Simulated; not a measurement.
# How long does r²SCAN take for Zn3SnO?

The system is a crystal of composition Zn3SnO. A run at the r²SCAN level (5 atoms, 12×12×4 k mesh) needed 67 s, on 1 thread of an Arm Neoverse V2. Every run below took under five minutes.

Cell: 5 atoms, space group P3m1, edges of 3.252, 3.252 and 9.523 Å, angles of 90°, 90° and 120°, 17.44 Å³ per atom. Single points with forces and stress, computed with an electronic-structure code. Settings: a 12×12×4 k mesh; no spin polarisation. Hardware for each run: 1 thread of an Arm Neoverse V2.

| Method | Basis | Gap (eV) | Pressure (GPa) | Largest force (eV/Å) | Wall time | Notes |
| --- | --- | --- | --- | --- | --- | --- |
| PBE | PAW, 420 eV | none | 0.0 | 0.001 | 2.0 min | also bands on a path, DOS, Bader charges, populations and fields on a grid |
| r²SCAN | PAW, 500 eV | none | −3.3 | 0.161 | 67 s |  |

No cost ratio is given, since the runs differ in settings.

The r²SCAN run was launched with `dft run input.yaml --threads 1 --pin off --max-ram 2560MiB --backend cpu --events-out ev --progress --plain --runs-dir out`.

Each time is the wall time of a single run on a shared host, where other jobs can slow it. The program was a development build of December 2026, and later builds may differ in speed. Results belong to these settings; their convergence is not shown here.
